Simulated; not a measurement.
# C2H6AlFO2: results and run times by method

C2H6AlFO2 has 12 atoms, and is taken here as neutral and with spin multiplicity 1. A run at the CCSD(T)/def2-TZVPP level (281 basis functions) took 9.6 min, on 4 threads of an Arm Neoverse N1.

Neighbour distances include: Al–O 1.81 to 1.97 Å, Al–C 2.40 Å, C–F 1.37 Å, C–O 1.31 to 1.46 Å. Single points, computed with an electronic-structure code. Hardware for each run: 4 threads of an Arm Neoverse N1.

| Method | Basis | Energy (hartree) | Correlation energy (hartree) | HOMO–LUMO gap (eV) | Dipole (D) | Wall time | Notes |
| --- | --- | --- | --- | --- | --- | --- | --- |
| PBE-D4 | def2-TZVPP (281 functions) | −572.24491 | – | 5.52 | 3.65 | 5.5 s | also forces |
| r²SCAN-D4 | def2-TZVPP (281 functions) | −572.55302 | – | 6.28 | 3.74 | 11 s | also forces |
| PBE0-D4 | def2-TZVPP (281 functions) | −572.27758 | – | 7.64 | – | 6.5 s |  |
| ωB97M-V | def2-TZVPP (281 functions) | −572.61481 | – | 11.38 | 3.84 | 24 s | also forces |
| ωB97X-V | def2-TZVPP (281 functions) | −572.59528 | – | 11.95 | – | 16 s |  |
| B2PLYP | def2-TZVPP (281 functions) | −572.40020 | – | – | – | 12 s | 10 frozen orbitals |
| MP2 | def2-QZVPP (535 functions) | −571.76546 | −1.22945 | – | – | 52 s | 10 frozen orbitals |
| CCSD(T) | def2-TZVPP (281 functions) | −571.72791 | −1.21458 | – | – | 9.6 min | 10 frozen orbitals |

On like hardware and at like settings, r²SCAN-D4/def2-TZVPP took about 2.0 times as long as PBE-D4/def2-TZVPP, and ωB97M-V/def2-TZVPP about 4.3 times. No ratio to PBE-D4/def2-TZVPP is drawn for the other higher levels, since the runs differ in settings.

The CCSD(T)/def2-TZVPP run was launched with `dft run in.yaml --threads 4 --pin off --events-out ev --progress --plain --max-ram 10444MiB`.

Each time is the wall time of a single run on a host shared with other jobs, which makes it rough. The program was a development build of December 2026, and later builds may differ in speed. Unless noted, its times include a search for a lower state from other starts. The results hold for the settings shown, and need not be converged.
